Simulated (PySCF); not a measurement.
# The cost of calculations on C5H6O2Si

C5H6O2Si (SMILES O=COC1=C[SiH2]C=C1) has 14 atoms, and is taken here as neutral and with spin multiplicity 1. An NMR calculation at the B3LYP/pcSseg-1 level (173 basis functions) needed 58 s in PySCF, on 1 thread of an Intel Xeon at 2.5 GHz. Every run below took under a minute.

Neighbour distances include: Si–C 1.87 to 1.88 Å, C–O 1.19 to 1.37 Å, C–C 1.35 to 1.48 Å, Si–H 1.49 Å. NMR calculations, run with PySCF 2.14.0 (with in-house routines). Settings: pcSseg-1 (173 functions); density fitting. Hardware for each run: 1 thread of an Intel Xeon at 2.5 GHz.
- B3LYP: 58 s; mean C shielding 33.5 ppm, mean H shielding 25.19 ppm, HOMO–LUMO gap 4.79 eV
- PBE0 (continuum solvent, acetonitrile): 48 s; mean C shielding 37.8 ppm, mean H shielding 24.86 ppm, HOMO–LUMO gap 5.22 eV

No cost ratio is given, since the runs differ in settings.

Each time is the wall time of a single run on a shared host, where other jobs can slow it. Results belong to these settings; their convergence is not shown here.
